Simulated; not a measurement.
# How long does CCSD(T) take for CH5BOSi?

CH5BOSi has 9 atoms, and is taken here as neutral and with spin multiplicity 1. A run at the CCSD(T)/def2-TZVPP level (205 basis functions) needed 58 s, on 2 threads of an AMD EPYC 7R43 (Zen 3). Every run below took under a minute.

Neighbour distances include: Si–O 1.70 Å, Si–C 2.05 Å, B–Si 2.00 Å, C–O 1.32 Å. Single points, run with an electronic-structure code. Settings: def2-TZVPP (205 functions). Each one ran with 2 threads of an AMD EPYC 7R43 (Zen 3).

| Method | Energy (hartree) | Correlation energy (hartree) | HOMO–LUMO gap (eV) | Wall time | Notes |
| --- | --- | --- | --- | --- | --- |
| PBE-D4 | −430.30621 | – | – | 2.6 s |  |
| r²SCAN-D4 | −430.52248 | – | – | 4.7 s |  |
| B3LYP-D4 | −430.66129 | – | – | 3.4 s |  |
| PBE0-D4 | −430.33986 | – | 4.44 | 3.6 s |  |
| ωB97M-V | −430.54384 | – | – | 10 s |  |
| CCSD(T) | −429.88980 | −0.69849 | – | 58 s | 8 frozen orbitals |

At the same numerical settings on the same kind of machine, r²SCAN-D4 took about 1.8 times as long as PBE-D4, ωB97M-V about 3.9 times and CCSD(T) about 23 times.

The CCSD(T) run was launched with `dft run in.yaml --threads 2 --pin off --events-out ev --progress --plain --max-ram 4352MiB`.

Each time is the wall time of a single run on a host shared with other jobs, which makes it rough. The program was a development build of December 2026, and later builds may differ in speed. Unless noted, its times include a search for a lower state from other starts. Results belong to these settings; their convergence is not shown here.
